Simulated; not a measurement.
# Timings for C6H6N2: HF and r²SCAN

C6H6N2 (SMILES C#Cn1cc(C)cn1) has 14 atoms, and is taken here as neutral and with spin multiplicity 1. A run at the r²SCAN-D4/def2-SVP level (142 basis functions) needed 5.4 s, on 2 threads of an Intel Xeon at 2.5 GHz (Skylake/Cascade Lake).

Neighbour distances: N–N 1.34 Å, C–N 1.31 to 1.36 Å, C–C 1.20 to 1.49 Å, C–H 1.05 to 1.09 Å. Single points, run with an electronic-structure code. Each one ran with 2 threads of an Intel Xeon at 2.5 GHz (Skylake/Cascade Lake).

| Method | Basis | Energy (hartree) | HOMO–LUMO gap (eV) | Wall time | Notes |
| --- | --- | --- | --- | --- | --- |
| r²SCAN-D4 | def2-SVP (142 functions) | −341.19460 | 4.88 | 5.4 s | no search from other starts |
| HF | STO-3G (46 functions) | −335.26922 | – | 0.86 s |  |

No cost ratio is given, since the runs differ in settings.

The r²SCAN-D4/def2-SVP run was launched with `dft run input.yaml --threads 2 --pin off --max-ram 5220MiB --events-out events.jsonl --progress --plain --runs-dir runs`.

Each time is the wall time of a single run on a shared host, where other jobs can slow it. The times of the program are those of a development build of December 2026. Unless noted, its times include a search for a lower state from other starts. The results hold for the settings shown, and need not be converged.
